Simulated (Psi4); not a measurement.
# AlBH4O: results and run times by method

AlBH4O has 7 atoms, and is taken here with a charge of +1 and with spin multiplicity 2. A run at the CAM-B3LYP/6-311+G** level (98 basis functions) needed 32 s in Psi4, on 1 thread of an Intel Xeon 6975P-C (Granite Rapids). Every run below took under a minute.

Neighbour distances: Al–O 1.66 Å, B–O 1.34 Å, Al–H 1.53 Å, B–H 1.18 Å. Single points with forces, computed with Psi4 1.11. Settings: 6-311+G** (98 functions); unrestricted. Each run used 1 thread of an Intel Xeon 6975P-C (Granite Rapids).

| Method | Energy (hartree) | Wall time |
| --- | --- | --- |
| CAM-B3LYP | −344.58927 | 32 s |
| M06-2X | −344.55880 | 42 s |
| ωB97X | −344.58786 | 30 s |

No ratio to CAM-B3LYP is drawn for M06-2X or ωB97X, since the runs differ in settings.

The CAM-B3LYP run was launched with `python run.py`.

Each time is the wall time of a single run on a host shared with other jobs, which makes it rough. Results belong to these settings; their convergence is not shown here.
